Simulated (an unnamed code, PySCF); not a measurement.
# C4H11BClP at 3 levels of theory: results, times and hardware

C4H11BClP (SMILES C=C(CC)[BH-]([PH3+])Cl) has 18 atoms, and is taken here as neutral and with spin multiplicity 1.

Neighbour distances include: B–Cl 1.90 Å, B–P 1.94 Å, C–C 1.33 to 1.53 Å, B–C 1.59 Å. Single points, computed with the unnamed code. Hardware for each run: 4 threads of an Intel Xeon Platinum 8259CL (Cascade Lake).
- r²SCAN-D4 (def2-SVP, 161 functions; no search from other starts): 2.1 s; energy −984.89269 hartree
- HF (STO-3G, 54 functions): 0.34 s; energy −971.89440 hartree

No cost ratio is given, since the runs differ in settings.

Another geometry was used too. Neighbour distances include: B–Cl 1.87 Å, B–P 1.95 Å, C–C 1.33 to 1.53 Å, B–C 1.60 Å. NMR calculation with field gradients and fields on a grid, run with PySCF 2.14.0 (with in-house routines). Settings: pcSseg-1 (188 functions); density fitting; PBE0. Result: mean C shielding 99.7 ppm, mean H shielding 28.57 ppm, HOMO–LUMO gap 6.88 eV.

The r²SCAN-D4/def2-SVP run was launched with `dft run input.yaml --threads 4 --pin off --max-ram 7830MiB --events-out events.jsonl --progress --plain --runs-dir runs`.

Times are wall-clock times, each measured once on a host shared with other jobs, which makes it rough. The unnamed code was a development build of December 2026, and later builds may differ in speed. Unless noted, its times include a search for a lower state from other starts. The results hold for the settings shown, and need not be converged.
